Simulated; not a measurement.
# Ga2P at 3 levels of theory: results, times and hardware

Ga2P has 3 atoms, and is taken here with a charge of −1 and with spin multiplicity 1. A run at the PBE0-D4/def2-TZVPD level (151 basis functions) took 2.4 s, on 4 threads of an Arm Neoverse V1, building on an earlier run. Every run below took under ten seconds.

Neighbour distances: Ga–P 2.21 to 2.38 Å. Single points, run with an electronic-structure code. Settings: def2-TZVPD (151 functions); no search from other starts; started from an earlier run. Each one ran with 4 threads of an Arm Neoverse V1.

| Method | Energy (hartree) | HOMO–LUMO gap (eV) | Wall time |
| --- | --- | --- | --- |
| PBE-D4 | −4190.42307 | 1.69 | 1.5 s |
| r²SCAN-D4 | −4191.09835 | 1.97 | 3.9 s |
| PBE0-D4 | −4190.51619 | 3.08 | 2.4 s |

No ratio to PBE-D4 is drawn for r²SCAN-D4 or PBE0-D4, because of a start from an earlier run. The highest filled level lies above zero in at least one run, where the extra charge is then held only by the finite basis.

The PBE0-D4 run was launched with `dft run in.yaml --threads 4 --pin off --events-out ev --progress --plain --max-ram 3916MiB`.

Each time is the wall time of a single run on a shared host, where other jobs can slow it. The program was a development build of December 2026, and later builds may differ in speed. The results hold for the settings shown, and need not be converged.
